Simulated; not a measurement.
The cost of calculations on Si3NH8F

Si3NH8F has 13 atoms, and is taken here with a charge of +1 and with spin multiplicity 2. A run at the CCSD(T)/def2-mTZVPP level (169 basis functions) took 3.8 min, on 4 threads of an Arm Neoverse V2.

Neighbour distances: Si–F 1.60 Å, Si–N 1.71 to 1.74 Å, Si–H 1.48 to 1.49 Å. Single point, run with an electronic-structure code. Settings: def2-mTZVPP (169 functions); unrestricted; density fitting. CCSD(T) (17 frozen orbitals) took 3.8 min on 4 threads of an Arm Neoverse V2. Result: energy −1025.99473 hartree, correlation energy −0.76056 hartree.

Another geometry was used too. Neighbour distances: Si–F 1.63 Å, Si–N 1.74 to 1.77 Å, Si–H 1.48 to 1.49 Å. Single point, run with an electronic-structure code. Settings: def2-SVPD (179 functions); unrestricted. PBE0 took 7.5 s on 2 threads of an Intel Xeon 6975P-C (Granite Rapids). Result: energy −1026.71945 hartree.

The CCSD(T)/def2-mTZVPP run was launched with:
    dft run in.yaml --threads 4 --pin off --events-out ev --progress --plain --max-ram 10444MiB

Each time is the wall time of a single run on a host shared with other jobs, which makes it rough. The times of the program are those of a development build of December 2026. Unless noted, its times include a search for a lower state from other starts. The results hold for the settings shown, and need not be converged.
